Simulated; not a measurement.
# What HF and r²SCAN cost for CH5Si2

CH5Si2 (SMILES C.[Si][SiH]) has 8 atoms, and is taken here as neutral and with spin multiplicity 2. A run at the r²SCAN-D4/def2-SVP level (75 basis functions) took 6.3 s, on 1 thread of an Arm Neoverse V2. Every run below took under ten seconds.

Neighbour distances: Si–Si 2.13 Å, Si–H 1.49 Å, C–H 1.08 Å. No bond of normal length joins CH4 and Si2H, which come within 2.94 Å. Single points, run with an electronic-structure code. Settings: unrestricted. Hardware for each run: 1 thread of an Arm Neoverse V2.
- r²SCAN-D4 (def2-SVP, 75 functions; no search from other starts): 6.3 s; energy −619.67086 hartree
- HF (STO-3G, 28 functions): 0.87 s; energy −611.31704 hartree

No ratio is drawn from the two times, since the runs differ in settings. ⟨S²⟩ of the unrestricted determinant reaches 1.48, against 0.75 for a pure spin state.

The r²SCAN-D4/def2-SVP run was launched with `dft run input.yaml --threads 1 --pin off --max-ram 2610MiB --events-out events.jsonl --progress --plain --runs-dir runs`.

Times are wall-clock times, each measured once on a shared host, where other jobs can slow it. The program was a development build of December 2026, and later builds may differ in speed. Unless noted, its times include a search for a lower state from other starts. The results hold for the settings shown, and need not be converged.
